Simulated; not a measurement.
# Timings for AlH2SeI: PBE, CCSD(T) and more

AlH2SeI (SMILES [SeH][AlH][I]) has 5 atoms, and is taken here as neutral and with spin multiplicity 1. A run at the CCSD(T)/def2-TZVPP level (168 basis functions) finished in 7.1 min, on 4 threads of an Arm Neoverse N1. Every run below took under ten minutes.

Neighbour distances: Al–I 2.57 Å, Al–Se 2.29 Å, Se–H 1.38 Å, Al–H 1.69 Å. The geometry need not be a minimum. Single points with forces, computed with an electronic-structure code. Settings: def2-TZVPP (168 functions); core potential. Hardware for each run: 4 threads of an Arm Neoverse N1.

| Method | Energy (hartree) | Correlation energy (hartree) | HOMO–LUMO gap (eV) | Dipole (D) | Wall time | Notes |
| --- | --- | --- | --- | --- | --- | --- |
| PBE-D4 | −2942.46589 | – | – | 0.59 | 2.2 s |  |
| revPBE-D4 | −2942.77354 | – | – | 0.59 | 2.4 s |  |
| r²SCAN-D4 | −2943.05464 | – | – | 0.64 | 4.8 s |  |
| B3LYP-D4 | −2943.13697 | – | – | 0.59 | 3.8 s |  |
| PBE0-D4 | −2942.59371 | – | 5.11 | 0.62 | 4.2 s |  |
| ωB97M-V | −2942.80114 | – | – | 0.60 | 12 s |  |
| CCSD(T) | −2940.53335 | −0.85669 | – | – | 7.1 min | 18 frozen orbitals |

At the same numerical settings on the same kind of machine, r²SCAN-D4 took about 2.2 times as long as PBE-D4, ωB97M-V about 5.5 times and CCSD(T) about 190 times.

The CCSD(T) run was launched with `dft run in.yaml --threads 4 --pin off --events-out ev --progress --plain --max-ram 5222MiB`.

Times are wall-clock times, each measured once on a host shared with other jobs, which makes it rough. The program was a development build of December 2026, and later builds may differ in speed. Unless noted, its times include a search for a lower state from other starts. The results hold for the settings shown, and need not be converged.
